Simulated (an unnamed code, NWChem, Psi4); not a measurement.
# Al2H4F2: results and run times by method

Al2H4F2 has 8 atoms, and is taken here as neutral and with spin multiplicity 1. A run at the CCSD(T)/def2-TZVPP level (202 basis functions) finished in 30 s in the unnamed code, on 4 threads of an Arm Neoverse V2.

Neighbour distances: Al–Al 2.80 Å, Al–F 1.83 Å, Al–H 1.57 Å. Single points, run with the unnamed code. Hardware for each run: 4 threads of an Arm Neoverse V2.

| Method | Basis | Energy (hartree) | Correlation energy (hartree) | HOMO–LUMO gap (eV) | Wall time | Notes |
| --- | --- | --- | --- | --- | --- | --- |
| LDA | def2-TZVPP (202 functions) | −683.81277 | – | 5.54 | 0.70 s |  |
| BLYP-D4 | def2-TZVPP (202 functions) | −687.22768 | – | 5.80 | 1.2 s |  |
| B97M-V | def2-TZVPP (202 functions) | −687.05808 | – | 6.33 | 4.4 s |  |
| r²SCAN-D4 | def2-TZVPP (202 functions) | −687.09903 | – | 6.57 | 2.8 s | also forces |
| HSE06-D4 | def2-TZVPP (202 functions) | −686.78651 | – | 7.12 | 1.6 s |  |
| LC-ωPBE | def2-TZVPP (202 functions) | −686.96431 | – | 12.74 | 1.4 s |  |
| PBE0-D4 | def2-TZVPP (202 functions) | −686.80792 | – | 7.89 | 1.6 s |  |
| B2PLYP | def2-TZVPP (202 functions) | −686.89821 | – | – | 2.5 s | 12 frozen orbitals |
| MP2 | def2-QZVPP (374 functions) | −686.10930 | −0.74279 | – | 8.0 s | 12 frozen orbitals |
| RPA@PBE | def2-TZVPP (202 functions) | −686.39726 | −1.11258 | – | 2.5 s | 12 frozen orbitals |
| CCSD(T) | def2-TZVPP (202 functions) | −686.06779 | −0.72773 | – | 30 s | 12 frozen orbitals |

With matching settings and hardware, B2PLYP/def2-TZVPP took about 2.1 times as long as BLYP-D4/def2-TZVPP, RPA@PBE/def2-TZVPP about 2.1 times and CCSD(T)/def2-TZVPP about 25 times. No ratio to BLYP-D4/def2-TZVPP is drawn for r²SCAN-D4/def2-TZVPP or MP2/def2-QZVPP, since the runs differ in settings.

Neighbour distances: Al–Al 2.80 Å, Al–F 1.83 Å, Al–H 1.57 Å. Single points, computed with Psi4 1.11. Settings: density fitting. Each run used 2 threads of an Intel Xeon at 2.5 GHz (Skylake/Cascade Lake).

| Method | Basis | Energy (hartree) | Correlation energy (hartree) | HOMO–LUMO gap (eV) | Notes |
| --- | --- | --- | --- | --- | --- |
| PBE-D4 | def2-TZVPP (202 functions) | −686.75442 | – | 5.77 |  |
| B3LYP-D4 | def2-TZVPP (202 functions) | −687.29703 | – | 7.48 |  |
| MP2 | def2-QZVPP (374 functions) | −686.10892 | −0.74253 | – | 12 frozen orbitals; density fitting for correlation |
| CCSD(T) | def2-TZVPP (202 functions) | −686.06822 | −0.72824 | – | 12 frozen orbitals; density fitting for correlation |

No ratio to PBE-D4/def2-TZVPP is drawn for B3LYP-D4/def2-TZVPP, MP2/def2-QZVPP or CCSD(T)/def2-TZVPP, since the runs differ in settings.

Another geometry was used too. Neighbour distances: Al–Al 2.80 Å, Al–F 1.82 to 1.83 Å, Al–H 1.53 Å. Single points, run with NWChem 7.3.0.

| Method | Basis | Energy (hartree) | Correlation energy (hartree) | HOMO–LUMO gap (eV) | Dipole (D) | Hardware | Notes |
| --- | --- | --- | --- | --- | --- | --- | --- |
| B3LYP | 6-31G* (76 functions) | −687.13757 | – | 7.70 | 0.01 | 1 thread, Intel Xeon Platinum 8259CL (Cascade Lake) | Cartesian functions; also forces |
| CCSD | def2-SVP (84 functions) | −685.46912 | −0.55017 | – | – | 1 thread, Intel Xeon 6975P-C (Granite Rapids) | 12 frozen orbitals |

The CCSD(T)/def2-TZVPP (unnamed code) run was launched with `dft run in.yaml --threads 4 --pin off --events-out ev --progress --plain --max-ram 10444MiB`.

Each time is the wall time of a single run on a shared host, where other jobs can slow it. The times of the unnamed code are those of a development build of December 2026. Unless noted, its times include a search for a lower state from other starts. The results hold for the settings shown, and need not be converged.
